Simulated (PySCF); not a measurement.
# C16H16Si at 2 levels of theory: results, times and hardware

C16H16Si (SMILES C=C[Si](C=C)(c1ccccc1)c1ccccc1) has 33 atoms, and is taken here as neutral and with spin multiplicity 1. An NMR calculation at the PBE0/pcSseg-1 level (376 basis functions) took 1.7 min in PySCF, on 2 threads of an Intel Xeon 6975P-C (Granite Rapids). Every run below took under five minutes.

Neighbour distances: Si–C 1.88 Å, C–C 1.34 to 1.40 Å, C–H 1.09 to 1.10 Å. NMR calculations, run with PySCF 2.14.0 (with in-house routines). Settings: pcSseg-1 (376 functions); density fitting. Each run used 2 threads of an Intel Xeon 6975P-C (Granite Rapids).

| Method | Mean C shielding (ppm) | Mean H shielding (ppm) | HOMO–LUMO gap (eV) | Wall time | Notes |
| --- | --- | --- | --- | --- | --- |
| PBE0 | 44.8 | 24.14 | 6.43 | 1.7 min | also field gradients and fields on a grid |
| ωB97X-D | 44.0 | 24.26 | 9.91 | 1.8 min |  |

No cost ratio is given, since the runs differ in settings.

Times are wall-clock times, each measured once on a host shared with other jobs, which makes it rough. The results hold for the settings shown, and need not be converged.
